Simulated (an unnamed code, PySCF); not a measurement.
What r²SCAN and CCSD(T) cost for C3H8BNSi

C3H8BNSi (SMILES C#CC([SiH3])BN) has 14 atoms, and is taken here as neutral and with spin multiplicity 1. A run at the CCSD(T)/def2-SVP level (128 basis functions) finished in 22 s in the unnamed code, on 2 threads of an Intel Xeon at 2.7 GHz.

Neighbour distances include: Si–C 1.91 Å, C–C 1.21 to 1.45 Å, B–N 1.39 Å, B–C 1.59 Å. Single points, computed with the unnamed code. Hardware for each run: 2 threads of an Intel Xeon at 2.7 GHz.

Method   Basis                       Energy (hartree)  Correlation energy (hartree)  Wall time  Notes
MP2      def2-TZVPP (309 functions)  −487.31694        −0.91553                      14 s       10 frozen orbitals
CCSD(T)  def2-SVP (128 functions)    −486.91672        −0.83830                      22 s       10 frozen orbitals

No ratio is drawn from the two times, since the runs differ in settings.

Another geometry was used too. Neighbour distances include: Si–C 1.92 Å, C–C 1.20 to 1.44 Å, B–N 1.38 Å, B–C 1.59 Å. NMR calculation, computed with PySCF 2.14.0 (with in-house routines). Settings: pcSseg-1 (149 functions); density fitting; PBE0. Result: mean C shielding 129.4 ppm, mean H shielding 27.98 ppm, HOMO–LUMO gap 7.50 eV.

Neighbour distances include: Si–C 1.92 Å, C–C 1.20 to 1.44 Å, B–N 1.38 Å, B–C 1.59 Å. Single point, computed with the unnamed code. Settings: def2-SVP (128 functions); no search from other starts. r²SCAN-D4 took 2.3 s on 2 threads of an Intel Xeon at 2.7 GHz. Result: energy −487.81519 hartree.

The CCSD(T)/def2-SVP run was launched with:
    dft run input.yaml --threads 2 --pin off --max-ram 4350MiB --events-out events.jsonl --progress --plain --runs-dir runs

Times are wall-clock times, each measured once on a host shared with other jobs, which makes it rough. The times of the unnamed code are those of a development build of December 2026. Unless noted, its times include a search for a lower state from other starts. The results hold for the settings shown, and need not be converged.
